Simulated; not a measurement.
# Cr2O2: results and run times by method

Cr2O2 has 4 atoms, and is taken here as neutral and with spin multiplicity 3, which need not be its ground state. A run at the RPA@PBE/def2-TZVP level (152 basis functions) finished in 4.0 s, on 4 threads of an Arm Neoverse V2, building on an earlier run.

Neighbour distances: Cr–Cr 3.37 Å, Cr–O 1.58 to 1.82 Å. Single points, run with an electronic-structure code. Settings: unrestricted; no search from other starts. Each one ran with 4 threads of an Arm Neoverse V2.

| Method | Basis | Energy (hartree) | Correlation energy (hartree) | Wall time | Notes |
| --- | --- | --- | --- | --- | --- |
| PBE-D4 | def2-TZVP (152 functions) | −2238.92091 | – | 2.3 s | started from an earlier run |
| revPBE-D4 | def2-TZVP (152 functions) | −2239.29239 | – | 2.3 s | started from an earlier run |
| r²SCAN-D4 | def2-TZVP (152 functions) | −2239.40366 | – | 5.5 s | started from an earlier run |
| HF | STO-3G (46 functions) | −2212.41444 | – | 2.6 s |  |
| CAM-B3LYP-D4 | def2-TZVP (152 functions) | −2239.53933 | – | 6.0 s | started from an earlier run |
| PBE0-D4 | def2-TZVP (152 functions) | −2238.91107 | – | 3.6 s | started from an earlier run |
| r²SCANh-D4 | def2-TZVP (152 functions) | −2239.35533 | – | 6.5 s | started from an earlier run |
| MP2 | def2-TZVP (152 functions) | −2237.60090 | −1.15774 | 3.6 s | 12 frozen orbitals; started from an earlier run |
| RPA@PBE | def2-TZVP (152 functions) | −2238.17775 | −1.92985 | 4.0 s | 12 frozen orbitals; started from an earlier run |

No ratio to PBE-D4/def2-TZVP is drawn for the higher levels, because of a start from an earlier run. ⟨S²⟩ of the unrestricted determinant reaches 5.79, against 2.00 for a pure spin state.

The RPA@PBE/def2-TZVP run was launched with `dft run in.yaml --threads 4 --pin off --events-out ev --progress --plain --max-ram 3916MiB`.

Each time is the wall time of a single run on a shared host, where other jobs can slow it. The times of the program are those of a development build of December 2026. The results hold for the settings shown, and need not be converged.
